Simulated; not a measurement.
# How long does CCSD(T) take for C2H5ClFSi?

C2H5ClFSi (SMILES C[CH][SiH](F)Cl) has 10 atoms, and is taken here as neutral and with spin multiplicity 2. A run at the CCSD(T)/def2-SVP level (103 basis functions) needed 74 s, on 2 threads of an AMD EPYC (Zen 3).

Neighbour distances include: Si–Cl 2.06 Å, Si–F 1.62 Å, Si–C 1.83 Å, C–C 1.49 Å. Single points, computed with an electronic-structure code. Settings: unrestricted. Hardware for each run: 2 threads of an AMD EPYC (Zen 3).
- MP2 (def2-TZVPP, 247 functions; 13 frozen orbitals): 31 s; energy −927.58341 hartree, correlation energy −0.87126 hartree
- CCSD(T) (def2-SVP, 103 functions; 13 frozen orbitals): 74 s; energy −926.96585 hartree, correlation energy −0.73612 hartree

No ratio is drawn from the two times, since the runs differ in settings.

Another geometry was used too. Neighbour distances include: Si–Cl 2.02 Å, Si–F 1.61 Å, Si–C 1.84 Å, C–C 1.48 Å. Single point, computed with an electronic-structure code. Settings: def2-SVP (103 functions); unrestricted; no search from other starts. r²SCAN-D4 took 8.4 s on 2 threads of an AMD EPYC (Zen 3). Result: energy −928.30353 hartree.

The CCSD(T)/def2-SVP run was launched with `dft run input.yaml --threads 2 --pin off --max-ram 4350MiB --events-out events.jsonl --progress --plain --runs-dir runs`.

Times are wall-clock times, each measured once on a shared host, where other jobs can slow it. The program was a development build of December 2026, and later builds may differ in speed. Unless noted, its times include a search for a lower state from other starts. Results belong to these settings; their convergence is not shown here.
